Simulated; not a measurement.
# The cost of calculations on BGeN

BGeN has 3 atoms, and is taken here as neutral and with spin multiplicity 1. A run at the CCSDT(Q)/cc-pVTZ level (103 basis functions) took 37 s, on one NVIDIA H100 GPU and 2 threads of an AMD EPYC 7R13 (Zen 3). Every run below took under a minute.

Neighbour distances: Ge–N 1.84 Å, B–Ge 2.04 Å, B–N 1.30 Å. Single points, run with an electronic-structure code.

| Method | Basis | Energy (hartree) | Correlation energy (hartree) | Dipole (D) | Wall time | Hardware | Notes |
| --- | --- | --- | --- | --- | --- | --- | --- |
| BLYP | cc-pVTZ (103 functions) | −2156.64635 | – | – | 3.7 s | 1 thread, AMD EPYC 7R13 (Zen 3) | unrestricted |
| PBE | cc-pVTZ (103 functions) | −2156.18228 | – | – | 3.8 s | 1 thread, AMD EPYC 7R13 (Zen 3) | unrestricted |
| r²SCAN | cc-pVTZ (103 functions) | −2156.53402 | – | 2.26 | 15 s | 1 thread, AMD EPYC 7R13 (Zen 3) | unrestricted; also forces |
| HF | cc-pVTZ (103 functions) | −2154.49249 | – | – | 9.0 s | 1 thread, AMD EPYC 7R13 (Zen 3) | unrestricted |
| B3LYP | cc-pVTZ (103 functions) | −2156.64404 | – | – | 7.0 s | 1 thread, AMD EPYC 7R13 (Zen 3) | unrestricted |
| PBE0 | cc-pVTZ (103 functions) | −2156.22924 | – | 2.51 | 7.0 s | 1 thread, AMD EPYC 7R13 (Zen 3) | unrestricted; also forces |
| ωB97M-V | cc-pVTZ (103 functions) | −2156.46395 | – | 2.76 | 24 s | 1 thread, AMD EPYC 7R13 (Zen 3) | unrestricted; also forces |
| B2PLYP | cc-pVTZ (103 functions) | −2156.12225 | – | – | 13 s | 1 thread, AMD EPYC 7R13 (Zen 3) | 16 frozen orbitals; unrestricted |
| RPA@PBE | cc-pVTZ (103 functions) | −2155.05033 | −0.60401 | – | 7.5 s | 1 thread, AMD EPYC 7R13 (Zen 3) | 16 frozen orbitals; unrestricted |
| CCSD(T) | cc-pVTZ (103 functions) | −2154.89193 | −0.40485 | – | 12 s | 1 thread, AMD EPYC 7R13 (Zen 3) | 16 frozen orbitals; also forces |
| CCSD(T) | def2-QZVPP (203 functions) | −2154.92196 | −0.42546 | – | 32 s | 1 thread, Arm Neoverse V1 | 16 frozen orbitals |
| CCSDT(Q) | cc-pVTZ (103 functions) | −2154.89476 | −0.40224 | – | 37 s | 1 × NVIDIA H100 + 2 threads, AMD EPYC 7R13 (Zen 3) | 16 frozen orbitals; unrestricted |
| CCSDTQ | cc-pVDZ (55 functions) | −2154.73638 | −0.34351 | – | 56 s | 1 × NVIDIA H100 + 2 threads, AMD EPYC 7R13 (Zen 3) | 16 frozen orbitals |

No ratio to PBE/cc-pVTZ is drawn for the higher levels, because of different hardware or settings or searches for a lower state. ⟨S²⟩ of the unrestricted determinant reaches 0.51, against 0.00 for a pure spin state. The T1 diagnostic reaches 0.093, so coupled cluster is less dependable here than usual.

The CCSDT(Q)/cc-pVTZ run was launched with `dft run in.yaml --threads 2 --pin off --events-out ev --progress --plain --max-ram 24576MiB --backend cuda --devices 0, --max-vram 18GiB`.

Times are wall-clock times, each measured once on a host shared with other jobs, which makes it rough. Other jobs may have used the GPU too. The times of the program are those of a development build of December 2026. Unless noted, its times include a search for a lower state from other starts. Results belong to these settings; their convergence is not shown here.
